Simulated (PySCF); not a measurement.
How long does PBE0 take for C5H11NSi?

C5H11NSi has 18 atoms, and is taken here as neutral and with spin multiplicity 1. An NMR calculation at the PBE0/pcSseg-1 level (181 basis functions) finished in 27 s in PySCF, on 1 thread of an Arm Neoverse V1. Every run below took under a minute.

Neighbour distances include: Si–N 1.74 Å, C–N 1.42 Å, C–C 1.54 to 1.87 Å, Si–H 1.49 to 1.50 Å. TDDFT calculation with polarisability, run with PySCF 2.14.0 (with in-house routines). Settings: def2-SVPD (232 functions); density fitting; continuum solvent, dichloromethane. CAM-B3LYP (6 singlets) took 51 s on 1 thread of an Arm Neoverse V1. Result: lowest singlet excitation 6.10 eV, HOMO–LUMO gap 9.28 eV.

The geometry is the same as above. NMR calculation, run with PySCF 2.14.0 (with in-house routines). Settings: pcSseg-1 (181 functions); density fitting; continuum solvent, tetrahydrofuran. PBE0 took 27 s on 1 thread of an Arm Neoverse V1. Result: mean C shielding 137.4 ppm, mean H shielding 28.78 ppm, HOMO–LUMO gap 7.46 eV.

Times are wall-clock times, each measured once on a shared host, where other jobs can slow it. The results hold for the settings shown, and need not be converged.
